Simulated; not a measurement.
# B12 at 6 levels of theory: results, times and hardware

B12 has 12 atoms, and is taken here with a charge of +1 and with spin multiplicity 2. A run at the CCSD(T)/def2-SVP level (168 basis functions) took 2.1 min, on 4 threads of an Intel Xeon at 2.8 GHz, building on an earlier run. Every run below took under five minutes.

Neighbour distances: B–B 1.62 to 1.68 Å. Single points, run with an electronic-structure code. Settings: unrestricted; no search from other starts. Each one ran with 4 threads of an Intel Xeon at 2.8 GHz.

| Method | Basis | Energy (hartree) | Correlation energy (hartree) | Wall time | Notes |
| --- | --- | --- | --- | --- | --- |
| PBE-D4 | def2-SVP (168 functions) | −296.99357 | – | 4.0 s | started from an earlier run |
| r²SCAN-D4 | def2-TZVP (372 functions) | −297.54022 | – | 21 s | started from an earlier run |
| HF | STO-3G (60 functions) | −291.68339 | – | 1.2 s |  |
| PBE0-D4 | def2-SVP (168 functions) | −297.02739 | – | 6.5 s | started from an earlier run |
| RPA@PBE | def2-SVP (168 functions) | −296.79253 | −1.58391 | 7.5 s | 12 frozen orbitals; started from an earlier run |
| CCSD(T) | def2-SVP (168 functions) | −296.38900 | −1.11880 | 2.1 min | 12 frozen orbitals; started from an earlier run |

No ratio to PBE-D4/def2-SVP is drawn for the higher levels, because of different settings or a start from an earlier run. ⟨S²⟩ of the unrestricted determinant reaches 0.92, against 0.75 for a pure spin state.

The CCSD(T)/def2-SVP run was launched with `dft run in.yaml --threads 4 --pin off --events-out ev --progress --plain --max-ram 6963MiB`.

Times are wall-clock times, each measured once on a host shared with other jobs, which makes it rough. The times of the program are those of a development build of December 2026. Results belong to these settings; their convergence is not shown here.
